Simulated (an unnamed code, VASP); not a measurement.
# SrCoO3 at 2 levels of theory: results, times and hardware

The system is a crystal of composition SrCoO3. A run at the HSE06 level (5 atoms, 5×5×5 k mesh) took 2.5 h in VASP, with 1 MPI rank on an Intel Xeon.

Cell: 5 atoms, space group Pm-3m, edges of 3.875 Å, angles of 90°, 11.63 Å³ per atom. Single point with populations and fields on a grid, run with VASP 6.6.1. Settings: plane waves to 520 eV with PAW (Co, O, Sr_sv); a 5×5×5 k mesh; spin-polarised. HSE06 took 2.5 h with 1 MPI rank on an Intel Xeon. Result: no gap, pressure −7.4 GPa, net moment 3.40 μB.

The time of HSE06 includes a first step with PBE, which took 28 s.

Another cell: 5 atoms, space group Pm-3m, edges of 3.829 Å, angles of 90°, 11.23 Å³ per atom. Single point with forces and stress, run with the unnamed code. Settings: plane waves to 420 eV with PAW; a 10×10×10 k mesh; no spin polarisation; PBE. Result: no gap, pressure −2.6 GPa.

Each step of the HSE06 run was launched with `mpirun -np 1 vasp_std > vasp.out`.

Times are wall-clock times, each measured once on a shared host, where other jobs can slow it. The results hold for the settings shown, and need not be converged.
